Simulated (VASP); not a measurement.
# How long does r²SCAN take for Li6PS5Cl?

The system is a crystal of composition Li6PS5Cl. A run at the r²SCAN level (13 atoms, 5×5×5 k mesh) took 8.4 min in VASP, with 1 MPI rank on an Intel Xeon Platinum 8488C (Sapphire Rapids).

Cell: 13 atoms, space group F-43m, edges of 7.269 Å, angles of 60°, 20.89 Å³ per atom. Single points with forces, stress and field gradients, run with VASP 6.6.1. Settings: plane waves to 520 eV with PAW (Cl, Li_sv, P, S); a 5×5×5 k mesh; no spin polarisation.

| Method | Gap (eV) | Largest force (eV/Å) | Wall time | Hardware |
| --- | --- | --- | --- | --- |
| LDA | 2.00 | 0.196 | 6.3 min | 1 MPI rank, Intel Xeon 6975P-C (Granite Rapids) |
| PBE | 2.15 | 0.028 | 14 min | 1 MPI rank, Intel Xeon 6975P-C (Granite Rapids) |
| r²SCAN | 2.56 | 0.249 | 8.4 min | 1 MPI rank, Intel Xeon Platinum 8488C (Sapphire Rapids) |

No ratio to PBE is drawn for r²SCAN, since the runs differ in hardware and settings. From PBE to r²SCAN the gap goes from 2.15 to 2.56 eV. The time of r²SCAN includes a first step with PBE, which took 96 s.

Each step of the r²SCAN run was launched with `mpirun -np 1 vasp_std > vasp.out`.

Each time is the wall time of a single run on a host shared with other jobs, which makes it rough. Gaps are read on the k mesh, which can miss the band edges. The results hold for the settings shown, and need not be converged.
